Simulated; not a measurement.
# What PBE and r²SCAN cost for SrTl3

The system is a crystal of composition SrTl3. A run at the r²SCAN level (4 atoms, 4×4×4 k mesh) needed 6.4 s, on 1 thread of an Arm Neoverse V2.

Cell: 4 atoms, space group Pm-3m, edges of 4.944 Å, angles of 90°, 30.22 Å³ per atom. Single points with forces and stress, computed with an electronic-structure code. Settings: no spin polarisation.

| Method | Basis | k mesh | Gap (eV) | Pressure (GPa) | Wall time | Hardware | Notes |
| --- | --- | --- | --- | --- | --- | --- | --- |
| PBE | PAW, 420 eV | 8×8×8 | none | 1.2 | 92 s | 1 thread, Arm Neoverse V1 | also analysis of states |
| r²SCAN | PAW, 500 eV | 4×4×4 | none | −0.1 | 6.4 s | 1 thread, Arm Neoverse V2 |  |

No cost ratio is given, since the runs differ in hardware and settings.

The r²SCAN run was launched with `dft run input.yaml --threads 1 --pin off --max-ram 1331MiB --backend cpu --events-out ev --progress --plain --runs-dir out`.

Times are wall-clock times, each measured once on a host shared with other jobs, which makes it rough. The times of the program are those of a development build of December 2026. The results hold for the settings shown, and need not be converged.
